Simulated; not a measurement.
# How long does CCSD(T) take for TiH2OF4?

TiH2OF4 has 8 atoms, and is taken here as neutral and with spin multiplicity 1. A run at the CCSD(T)/def2-TZVPP level (247 basis functions) took 3.9 min, on 8 threads of an Arm Neoverse V2. Every run below took under five minutes.

Neighbour distances: Ti–F 1.74 to 2.47 Å, Ti–O 1.82 Å, F–H 0.94 Å, O–H 0.96 Å. Single points, computed with an electronic-structure code. Hardware for each run: 8 threads of an Arm Neoverse V2.

| Method | Basis | Energy (hartree) | Correlation energy (hartree) | HOMO–LUMO gap (eV) | Wall time | Notes |
| --- | --- | --- | --- | --- | --- | --- |
| LDA | def2-TZVPP (247 functions) | −1320.69939 | – | – | 0.80 s |  |
| PBE-D4 | def2-TZVPP (247 functions) | −1325.13106 | – | – | 1.3 s |  |
| B97M-V | def2-TZVPP (247 functions) | −1325.40417 | – | – | 5.5 s |  |
| r²SCAN-D4 | def2-TZVPP (247 functions) | −1325.57287 | – | – | 2.8 s |  |
| HF | STO-3G (45 functions) | −1307.34856 | – | – | 0.15 s |  |
| B3LYP-D4 | def2-TZVPP (247 functions) | −1325.81068 | – | – | 1.9 s |  |
| PBE0-D4 | def2-TZVPP (247 functions) | −1325.11832 | – | 7.77 | 2.0 s |  |
| ωB97M-V | def2-TZVPP (247 functions) | −1325.59773 | – | – | 5.5 s |  |
| B2PLYP | def2-TZVPP (247 functions) | −1325.36738 | – | – | 4.0 s | 10 frozen orbitals |
| MP2 | def2-QZVPP (438 functions) | −1324.56486 | −1.85250 | – | 11 s | 10 frozen orbitals |
| RPA@PBE | def2-TZVPP (247 functions) | −1325.08751 | −2.55837 | – | 5.0 s | 10 frozen orbitals |
| CCSD(T) | def2-TZVPP (247 functions) | −1324.43683 | −1.76152 | – | 3.9 min | 10 frozen orbitals |

With matching settings and hardware, B2PLYP/def2-TZVPP took about 3.0 times as long as PBE-D4/def2-TZVPP, RPA@PBE/def2-TZVPP about 3.8 times and CCSD(T)/def2-TZVPP about 180 times. No ratio to PBE-D4/def2-TZVPP is drawn for MP2/def2-QZVPP, since the runs differ in settings.

The CCSD(T)/def2-TZVPP run was launched with `dft run in.yaml --threads 8 --pin off --events-out ev --progress --plain --max-ram 19148MiB`.

Times are wall-clock times, each measured once on a host shared with other jobs, which makes it rough. The times of the program are those of a development build of December 2026. Unless noted, its times include a search for a lower state from other starts. Results belong to these settings; their convergence is not shown here.
